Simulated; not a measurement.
# Cu3Br6: results and run times by method

Cu3Br6 has 9 atoms, and is taken here as neutral and with spin multiplicity 2. A run at the r²SCAN-D4/def2-SVP level (285 basis functions) finished in 49 s, on 4 threads of an Arm Neoverse V2, building on an earlier run. Every run below took under a minute.

Neighbour distances: Cu–Br 2.25 to 2.44 Å, Cu–Cu 2.89 to 3.18 Å. Single points, run with an electronic-structure code. Settings: def2-SVP (285 functions); unrestricted; no search from other starts; started from an earlier run. Hardware for each run: 4 threads of an Arm Neoverse V2.

| Method | Energy (hartree) | Dipole (D) | Wall time | Notes |
| --- | --- | --- | --- | --- |
| PBE-D4 | −20361.20730 | 0.84 | 17 s | also forces |
| r²SCAN-D4 | −20364.19902 | – | 49 s |  |

No cost ratio is given, since the runs differ in settings. ⟨S²⟩ of the unrestricted determinant reaches 1.66, against 0.75 for a pure spin state.

The r²SCAN-D4 run was launched with `dft run in.yaml --threads 4 --pin off --events-out ev --progress --plain --max-ram 6963MiB`.

Each time is the wall time of a single run on a shared host, where other jobs can slow it. The times of the program are those of a development build of December 2026. Results belong to these settings; their convergence is not shown here.
